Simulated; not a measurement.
# How long does r²SCAN take for MoIn2As4?

The system is a crystal of composition MoIn2As4. A relaxation of cell and atoms at the r²SCAN+rVV10 level (7 atoms, 8×8×8 k mesh) needed 2.8 min, on 4 threads of an Arm Neoverse V1. Every run below took under five minutes.

Starting cell: 7 atoms, space group R-3m, edges of 14.960 Å, angles of 12.9°, 20.76 Å³ per atom. Relaxation of cell and atoms, computed with an electronic-structure code. Settings: plane waves to 500 eV with PAW; an 8×8×8 k mesh; no spin polarisation. r²SCAN+rVV10 took 2.8 min on 4 threads of an Arm Neoverse V1. Result: relaxed volume 21.67 Å³/atom, no gap.

Starting cell: 7 atoms, space group R-3m, edges of 13.240 Å, angles of 17.5°, 26.17 Å³ per atom. Relaxation of cell and atoms, run with an electronic-structure code. Settings: plane waves to 420 eV with PAW; a 6×6×6 k mesh; no spin polarisation. PBEsol took 2.0 min on 4 threads of an Arm Neoverse V1. Result: relaxed volume 20.76 Å³/atom, no gap.

The r²SCAN+rVV10 run was launched with `dft run input.yaml --threads 4 --pin off --max-ram 4608MiB --backend cpu --events-out ev --progress --plain --runs-dir out`.

Each time is the wall time of a single run on a host shared with other jobs, which makes it rough. The times of the program are those of a development build of December 2026. The results hold for the settings shown, and need not be converged.
